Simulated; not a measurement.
How long does CCSD(T) take for C6H5ClN2?

C6H5ClN2 (SMILES N=Cc1ccc(Cl)cn1) has 14 atoms, and is taken here as neutral and with spin multiplicity 1. A run at the CCSD(T)/def2-SVP level (155 basis functions) took 39 s, on 4 threads of an Arm Neoverse V2.

Neighbour distances include: C–Cl 1.74 Å, C–N 1.27 to 1.34 Å, C–C 1.40 to 1.49 Å, N–H 1.03 Å. Single points, computed with an electronic-structure code. Each run used 4 threads of an Arm Neoverse V2.

Method   Basis                       Energy (hartree)  Correlation energy (hartree)  Wall time  Notes
MP2      def2-TZVPP (360 functions)  −800.14950        −1.51989                      11 s       13 frozen orbitals
CCSD(T)  def2-SVP (155 functions)    −799.42185        −1.32981                      39 s       13 frozen orbitals

No cost ratio is given, since the runs differ in settings.

Another geometry was used too. Neighbour distances include: C–Cl 1.72 Å, C–N 1.26 to 1.33 Å, C–C 1.38 to 1.47 Å, N–H 1.02 Å. Single point, computed with an electronic-structure code. Settings: def2-SVP (155 functions); no search from other starts. r²SCAN-D4 took 1.9 s on 4 threads of an Arm Neoverse V2. Result: energy −800.71420 hartree.

The CCSD(T)/def2-SVP run was launched with:
    dft run input.yaml --threads 4 --pin off --max-ram 7830MiB --events-out events.jsonl --progress --plain --runs-dir runs

Times are wall-clock times, each measured once on a shared host, where other jobs can slow it. The program was a development build of December 2026, and later builds may differ in speed. Unless noted, its times include a search for a lower state from other starts. The results hold for the settings shown, and need not be converged.
